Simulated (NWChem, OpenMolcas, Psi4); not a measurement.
# How long does CCSD(T) take for C2H5AlO?

C2H5AlO has 9 atoms, and is taken here with a charge of +1 and with spin multiplicity 2. A run at the CCSD(T)/6-31G* level (70 basis functions) needed 86 s in Psi4, on 1 thread of an AMD EPYC 7R43 (Zen 3).

Neighbour distances: Al–O 1.71 Å, Al–C 1.88 to 1.93 Å, C–O 1.49 Å, C–H 1.09 Å. Single points, run with Psi4 1.11. Settings: 6-31G* (70 functions); unrestricted.

| Method | Energy (hartree) | Correlation energy (hartree) | Wall time | Hardware | Notes |
| --- | --- | --- | --- | --- | --- |
| PBE | −396.19615 | – | 57 s | 1 thread, AMD EPYC 7R43 (Zen 3) | also forces |
| r²SCAN | −396.40738 | – | 1.8 min | 1 thread, AMD EPYC 7R43 (Zen 3) |  |
| HF | −395.09876 | – | 9.9 s | 1 thread, AMD EPYC 7R43 (Zen 3) | also forces |
| B3LYP | −396.54372 | – | 46 s | 1 thread, AMD EPYC 7R43 (Zen 3) |  |
| HSE06 | −396.25620 | – | 69 s | 1 thread, AMD EPYC 7R43 (Zen 3) |  |
| ωB97M-V | −396.43742 | – | 7.1 min | 1 thread, AMD EPYC 7R43 (Zen 3) |  |
| DSD-PBEP86 | −395.90726 | – | 15 s | 1 thread, Intel Xeon 6975P-C (Granite Rapids) | 8 frozen orbitals; density fitting for correlation |
| MP2 | −395.56468 | −0.46591 | 9.3 s | 1 thread, AMD EPYC 7R43 (Zen 3) | 8 frozen orbitals |
| MP3 | −395.58805 | −0.48929 | 5.7 s | 1 thread, Intel Xeon 6975P-C (Granite Rapids) | 8 frozen orbitals |
| CCSD | −395.60180 | −0.50303 | 53 s | 1 thread, AMD EPYC 7R43 (Zen 3) | 8 frozen orbitals |
| CCSD(T) | −395.61700 | −0.51824 | 86 s | 1 thread, AMD EPYC 7R43 (Zen 3) | 8 frozen orbitals |

On like hardware and at like settings, CCSD(T) took about 9.3 times as long as MP2. No ratio to MP2 is drawn for MP3, since the runs differ in hardware. MP2 gives 90 % of the correlation energy of CCSD(T).

The geometry is the same as above. Single points, computed with OpenMolcas 26.06. Settings: 6-31G* (70 functions). Hardware for each run: 1 thread of an Intel Xeon 6975P-C (Granite Rapids).

| Method | Energy (hartree) | Notes |
| --- | --- | --- |
| PBE | −396.19615 | unrestricted |
| r²SCAN | −396.40740 | unrestricted |
| HF | −395.09876 | unrestricted |
| B3LYP | −396.54372 | unrestricted |
| CCSD(T) | −395.61706 | 8 frozen orbitals; restricted open-shell |

The geometry is the same as above. Single points, run with NWChem 7.3.0. Settings: 6-31G* (70 functions); unrestricted. Hardware for each run: 1 thread of an Intel Xeon at 2.3 GHz.

| Method | Energy (hartree) | Correlation energy (hartree) | Notes |
| --- | --- | --- | --- |
| SVWN5 | −394.17492 | – |  |
| HF | −395.09876 | – |  |
| B3LYP | −396.54372 | – |  |
| MP2 | −395.56468 | −0.46591 | 8 frozen orbitals |

The CCSD(T) (Psi4) run was launched with `psi4 -n 1 c2h5alo.inp c2h5alo.out`.

Times are wall-clock times, each measured once on a host shared with other jobs, which makes it rough. The results hold for the settings shown, and need not be converged.
